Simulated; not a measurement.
# C5H7NO2S: results and run times by method

C5H7NO2S (SMILES NC(=O)C1CSCC1=O) has 16 atoms, and is taken here as neutral and with spin multiplicity 1. A run at the CCSD(T)/def2-SVP level (165 basis functions) finished in 71 s, on 4 threads of an Arm Neoverse V2. Every run below took under five minutes.

Neighbour distances include: C–S 1.81 to 1.82 Å, C–O 1.21 Å, C–N 1.35 Å, C–C 1.52 to 1.53 Å. Single points, computed with an electronic-structure code. Each one ran with 4 threads of an Arm Neoverse V2.

| Method | Basis | Energy (hartree) | Correlation energy (hartree) | HOMO–LUMO gap (eV) | Dipole (D) | Wall time | Notes |
| --- | --- | --- | --- | --- | --- | --- | --- |
| PBE0 | def2-SVPD (249 functions) | −797.19357 | – | 5.39 | 1.75 | 9.9 s | also forces |
| MP2 | def2-TZVPP (388 functions) | −796.95673 | −1.64432 | – | – | 15 s | 13 frozen orbitals |
| CCSD(T) | def2-SVP (165 functions) | −796.13860 | −1.42663 | – | – | 71 s | 13 frozen orbitals |

No ratio to PBE0/def2-SVPD is drawn for MP2/def2-TZVPP or CCSD(T)/def2-SVP, since the runs differ in settings.

Another geometry was used too. Neighbour distances include: C–S 1.81 to 1.83 Å, C–O 1.20 to 1.21 Å, C–N 1.34 Å, C–C 1.50 to 1.56 Å. Single point, run with an electronic-structure code. Settings: def2-SVP (165 functions); no search from other starts. r²SCAN-D4 took 2.5 s on 4 threads of an Arm Neoverse V2. Result: energy −797.49969 hartree.

The CCSD(T)/def2-SVP run was launched with `dft run input.yaml --threads 4 --pin off --max-ram 7830MiB --events-out events.jsonl --progress --plain --runs-dir runs`.

Times are wall-clock times, each measured once on a host shared with other jobs, which makes it rough. The program was a development build of December 2026, and later builds may differ in speed. Unless noted, its times include a search for a lower state from other starts. The results hold for the settings shown, and need not be converged.
